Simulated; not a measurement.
# What PBE and r²SCAN cost for LaGe

The system is a crystal of composition LaGe. A relaxation of cell and atoms at the r²SCAN level (8 atoms, 7×7×4 k mesh) finished in 4.4 min, on 2 threads of an Arm Neoverse V2.

Starting cell: 8 atoms, space group Cmcm, edges of 7.251, 7.251 and 6.745 Å, angles of 90°, 90° and 143.4°, 26.46 Å³ per atom. Relaxations of cell and atoms, computed with an electronic-structure code. Settings: a 7×7×4 k mesh; no spin polarisation. Each one ran with 2 threads of an Arm Neoverse V2.
- PBE (plane waves to 420 eV with PAW (an earlier set)): 1.8 min; relaxed volume 27.02 Å³/atom, no gap
- PBEsol (plane waves to 420 eV with PAW (an earlier set)): 1.9 min; relaxed volume 25.81 Å³/atom, no gap
- r²SCAN (plane waves to 500 eV with PAW (an earlier set)): 4.4 min; relaxed volume 26.96 Å³/atom, no gap

No ratio to PBE is drawn for r²SCAN, since the runs differ in settings.

The r²SCAN run was launched with `dft run input.yaml --threads 2 --pin off --max-ram 5632MiB --backend cpu --events-out ev --progress --plain --runs-dir out`.

Times are wall-clock times, each measured once on a host shared with other jobs, which makes it rough. The times of the program are those of a development build of December 2026. Results belong to these settings; their convergence is not shown here.
